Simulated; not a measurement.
# The cost of calculations on Mg27HO26

The system is a supercell of composition Mg27HO26. A run at the HSE06 level (54 atoms, 1×1×1 shifted k mesh) finished in 91 s, on 8 threads of an Intel Xeon 6975P-C (Granite Rapids), building on an earlier run. Every run below took under five minutes.

Cell: 54 atoms, edges of 9.025 Å, angles of 60°, 9.63 Å³ per atom. Single points with forces, computed with an electronic-structure code. Settings: spin-polarised; total moment held. Each one ran with 8 threads of an Intel Xeon 6975P-C (Granite Rapids).
- PBE (plane waves to 420 eV with PAW (an earlier set); 2×2×2 shifted mesh; started from an earlier run; also populations, field gradients and analysis of states): 25 s; no gap, largest force 0.337 eV/Å, net moment 1.00 μB
- r²SCAN (plane waves to 500 eV with PAW (an earlier set); 2×2×2 shifted mesh): 38 s; no gap, largest force 0.329 eV/Å, net moment 1.00 μB
- HSE06 (plane waves to 420 eV with PAW (an earlier set); 1×1×1 shifted mesh; started from an earlier run; also populations, field gradients and analysis of states): 91 s; gap 0.47 eV, largest force 0.114 eV/Å, net moment 1.00 μB

No ratio to PBE is drawn for r²SCAN or HSE06, since the runs differ in settings. At one k point in this cell, the results of HSE06 may be off.

The HSE06 run was launched with `dft run input.yaml --threads 8 --pin off --max-ram 19783MiB --backend cpu --events-out ev --progress --plain --runs-dir out`.

Times are wall-clock times, each measured once on a host shared with other jobs, which makes it rough. The program was a development build of December 2026, and later builds may differ in speed. With spin, its times can include a search for a lower state. Gaps lie between the cell's highest filled and lowest empty level on the k mesh. The 1×1×1 mesh is coarse, and a denser one would cost more. The results hold for the settings shown, and need not be converged.
